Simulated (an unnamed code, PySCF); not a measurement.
How long does PBE0 take for C4H8O4?

C4H8O4 (SMILES OCC1OCOCO1) has 16 atoms, and is taken here as neutral and with spin multiplicity 1. An NMR calculation at the PBE0/pcSseg-1 level (176 basis functions) needed 74 s in PySCF, on 1 thread of an Intel Xeon at 2.5 GHz.

Neighbour distances: C–O 1.40 to 1.41 Å, C–C 1.53 Å, O–H 0.97 Å, C–H 1.09 to 1.11 Å. NMR calculations, run with PySCF 2.14.0 (with in-house routines). Settings: density fitting.

Method  Basis                     Mean C shielding (ppm)  Mean H shielding (ppm)  HOMO–LUMO gap (eV)  Wall time  Hardware                         Notes
OLYP    6-31G (88 functions)      110.9                   28.45                   7.32                7.5 s      1 thread, Arm Neoverse V2        continuum solvent, benzene
PW91    6-31G* (128 functions)    104.7                   27.77                   7.50                29 s       1 thread, Intel Xeon at 2.5 GHz  continuum solvent, chloroform; also field gradients
PBE0    pcSseg-1 (176 functions)  95.4                    27.34                   9.50                74 s       1 thread, Intel Xeon at 2.5 GHz  also field gradients

No ratio to OLYP/6-31G is drawn for PBE0/pcSseg-1, since the runs differ in hardware and settings.

Another geometry was used too. Neighbour distances: C–O 1.40 to 1.42 Å, C–C 1.54 Å, O–H 0.97 Å, C–H 1.09 to 1.11 Å. Single point, computed with the unnamed code. Settings: def2-SVP (152 functions); no search from other starts; r²SCAN-D4. Result: energy −457.51217 hartree.

The r²SCAN-D4/def2-SVP run was launched with:
    dft run input.yaml --threads 4 --pin off --max-ram 7830MiB --events-out events.jsonl --progress --plain --runs-dir runs

Each time is the wall time of a single run on a shared host, where other jobs can slow it. The results hold for the settings shown, and need not be converged.
